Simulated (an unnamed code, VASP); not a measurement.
# How long does HSE06 take for Al33N31?

The system is a supercell of composition Al33N31 with a charge of +3 per cell. A run at the HSE06 level (64 atoms, 1×1×1 shifted k mesh) needed 3.6 min in the unnamed code, on 7 threads of an Arm Neoverse V2.

Cell: 64 atoms, edges of 8.755 Å, angles of 90°, 10.49 Å³ per atom. Single point with forces, populations and analysis of states, run with the unnamed code. Settings: plane waves to 420 eV with PAW; a 1×1×1 shifted k mesh; spin-polarised; symmetry off. HSE06 took 3.6 min on 7 threads of an Arm Neoverse V2. Result: gap 1.34 eV, largest force 0.198 eV/Å, net moment 1.00 μB.

The cell is the same as above. Single point with forces, stress and populations, computed with VASP 6.6.1. Settings: plane waves to 520 eV with PAW (Al, N); a 1×1×1 shifted k mesh; spin-polarised; symmetry off; PBEsol. Result: largest force 0.030 eV/Å, net moment 0.99 μB.

The HSE06 run was launched with `dft run in.yaml --threads 7 --pin off --max-ram 13300MiB --runs-dir r --events-out ev --progress --plain`.

Times are wall-clock times, each measured once on a shared host, where other jobs can slow it. The unnamed code was a development build of December 2026, and later builds may differ in speed. With spin, its times can include a search for a lower state. Gaps lie between the cell's highest filled and lowest empty level on the k mesh. The 1×1×1 mesh is coarse, and a denser one would cost more. Results belong to these settings; their convergence is not shown here.
